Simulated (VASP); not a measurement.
# PtBr at 2 levels of theory: results, times and hardware

The system is a crystal of composition PtBr. A run at the HSE06 level (4 atoms, 3×3×2 k mesh) took 9.9 min in VASP, with 1 MPI rank on an Intel Xeon Platinum 8375C (Ice Lake).

Cell: 4 atoms, space group P6_3/mmc, edges of 4.205, 4.205 and 5.586 Å, angles of 90°, 90° and 60°, 21.38 Å³ per atom. Single point with forces and stress, run with VASP 6.6.1. Settings: plane waves to 400 eV with PAW (Br, Pt); a 3×3×2 k mesh; no spin polarisation. HSE06 took 9.9 min with 1 MPI rank on an Intel Xeon Platinum 8375C (Ice Lake). Result: no gap, pressure −5.3 GPa.

The time of HSE06 includes a first step with PBE, which took 16 s.

The starting cell is the same as above. Relaxation of cell and atoms, run with VASP 6.6.1. Settings: plane waves to 500 eV with PAW (Br, Pt); a 7×7×5 k mesh; no spin polarisation. PBE took 2.7 min with 1 MPI rank on an Intel Xeon. Result: relaxed volume 21.22 Å³/atom, no gap.

Each step of the HSE06 run was launched with `mpirun -np 1 vasp_std > vasp.out`.

Each time is the wall time of a single run on a shared host, where other jobs can slow it. The 3×3×2 mesh is coarse, and a denser one would cost more. The results hold for the settings shown, and need not be converged.
